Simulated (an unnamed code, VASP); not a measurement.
# LiCa3: results and run times by method

The system is a crystal of composition LiCa3. A run at the r²SCAN level (4 atoms, 4×4×4 k mesh) took 5.4 min in VASP, with 1 MPI rank on an Intel Xeon Platinum 8481C (Sapphire Rapids).

Starting cell: 4 atoms, space group Pm-3m, edges of 5.347 Å, angles of 90°, 38.23 Å³ per atom. Relaxation of cell and atoms, run with the unnamed code. Settings: plane waves to 420 eV with PAW; a 10×10×10 k mesh; no spin polarisation; PBE. Result: relaxed volume 37.49 Å³/atom, no gap.

Another cell: 4 atoms, space group Pm-3m, edges of 5.334 Å, angles of 90°, 37.93 Å³ per atom. Single point with fields on a grid, computed with VASP 6.6.1. Settings: plane waves to 830 eV with PAW (Ca_sv, Li_sv); a 4×4×4 k mesh; no spin polarisation. r²SCAN took 5.4 min with 1 MPI rank on an Intel Xeon Platinum 8481C (Sapphire Rapids). Result: no gap, pressure 0.2 GPa.

The time of r²SCAN includes a first step with PBE, which took 60 s.

Each step of the r²SCAN run was launched with `mpirun -np 1 vasp_std > vasp.out`.

Each time is the wall time of a single run on a host shared with other jobs, which makes it rough. The unnamed code was a development build of December 2026. Results belong to these settings; their convergence is not shown here.
